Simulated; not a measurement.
CH3Cl3Hf at 2 levels of theory: results, times and hardware

CH3Cl3Hf has 8 atoms, and is taken here with a charge of −1 and with spin multiplicity 2. A run at the PBE0/def2-TZVPD level (245 basis functions) took 26 s, on 2 threads of an Arm Neoverse V2. Every run below took under a minute.

Neighbour distances: Hf–Cl 2.34 Å, Hf–C 2.17 Å, C–H 1.10 Å. Single point, computed with an electronic-structure code. Settings: def2-TZVPD (245 functions); unrestricted; no search from other starts; core potential. PBE0 took 26 s on 2 threads of an Arm Neoverse V2. Result: energy −1468.33346 hartree.

Another geometry was used too. Neighbour distances: Hf–Cl 2.27 to 2.36 Å, Hf–C 2.21 Å, C–H 0.92 to 1.30 Å. The geometry need not be a minimum. Single point, computed with an electronic-structure code. Settings: def2-TZVPD (245 functions); unrestricted; no search from other starts; core potential. LDA took 3.2 s on 4 threads of an AMD EPYC 7B13 (Zen 3). Result: energy −1463.84744 hartree.

The PBE0 run was launched with:
    dft run input.yaml --threads 2 --pin off --max-ram 5220MiB --events-out events.jsonl --progress --plain --runs-dir runs

Times are wall-clock times, each measured once on a shared host, where other jobs can slow it. The times of the program are those of a development build of December 2026. Results belong to these settings; their convergence is not shown here.
